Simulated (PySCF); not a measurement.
# What PBE and B2PLYP cost for C5H7N

C5H7N (SMILES Cn1cccc1) has 13 atoms, and is taken here as neutral and with spin multiplicity 3, which need not be its ground state. A run at the B2PLYP/6-31G* level (98 basis functions) took 90 s in PySCF, on 1 thread of an Arm Neoverse V2. Every run below took under five minutes.

Neighbour distances: C–N 1.36 to 1.43 Å, C–C 1.37 to 1.41 Å, C–H 1.07 to 1.10 Å. Single points, computed with PySCF 2.14.0. Settings: 6-31G* (98 functions); unrestricted. Each one ran with 1 thread of an Arm Neoverse V2.

| Method | Energy (hartree) | Dipole (D) | Wall time | Notes |
| --- | --- | --- | --- | --- |
| PBE | −248.97512 | 0.81 | 62 s |  |
| SVWN5 | −247.03990 | 0.84 | 40 s |  |
| M06-L | −249.26314 | 0.77 | 2.4 min |  |
| r²SCAN | −249.15474 | 0.82 | 3.5 min |  |
| B3LYP | −249.30416 | 0.82 | 65 s |  |
| CAM-B3LYP | −249.16206 | 0.86 | 2.1 min |  |
| PBE0 | −249.01019 | 0.86 | 88 s |  |
| B2PLYP | −249.00867 | – | 90 s | 6 frozen orbitals |

On like hardware and at like settings, r²SCAN took about 3.3 times as long as PBE, PBE0 about 1.4 times and B2PLYP about 1.4 times.

The B2PLYP run was launched with `OMP_NUM_THREADS=1 python input.py`.

Each time is the wall time of a single run on a shared host, where other jobs can slow it. Results belong to these settings; their convergence is not shown here.
